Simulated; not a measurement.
# How long does CCSD(T) take for C2H5AlBBr?

C2H5AlBBr has 10 atoms, and is taken here as neutral and with spin multiplicity 1. A run at the CCSD(T)/def2-SVP level (117 basis functions) needed 16 s, on 2 threads of an Arm Neoverse V1.

Neighbour distances include: Al–Br 2.26 Å, Al–C 1.97 Å, Al–B 2.23 Å, B–C 1.57 Å. Single points, computed with an electronic-structure code. Each run used 2 threads of an Arm Neoverse V1.

| Method | Basis | Energy (hartree) | Correlation energy (hartree) | HOMO–LUMO gap (eV) | Dipole (D) | Wall time | Notes |
| --- | --- | --- | --- | --- | --- | --- | --- |
| PBE0 | def2-TZVPD (256 functions) | −2920.21359 | – | 5.69 | 0.75 | 14 s | also forces |
| MP2 | def2-TZVPP (253 functions) | −2918.55316 | −0.78712 | – | – | 8.1 s | 17 frozen orbitals |
| CCSD(T) | def2-SVP (117 functions) | −2917.96480 | −0.71055 | – | – | 16 s | 17 frozen orbitals |

No ratio to PBE0/def2-TZVPD is drawn for MP2/def2-TZVPP or CCSD(T)/def2-SVP, since the runs differ in settings.

Another geometry was used too. Neighbour distances include: Al–Br 2.26 Å, Al–C 2.00 Å, Al–B 2.42 Å, B–C 1.59 Å. Single point, computed with an electronic-structure code. Settings: def2-SVP (117 functions); no search from other starts. r²SCAN-D4 took 3.6 s on 2 threads of an Arm Neoverse V1. Result: energy −2920.13624 hartree.

The CCSD(T)/def2-SVP run was launched with `dft run input.yaml --threads 2 --pin off --max-ram 4350MiB --events-out events.jsonl --progress --plain --runs-dir runs`.

Times are wall-clock times, each measured once on a shared host, where other jobs can slow it. The times of the program are those of a development build of December 2026. Unless noted, its times include a search for a lower state from other starts. The results hold for the settings shown, and need not be converged.
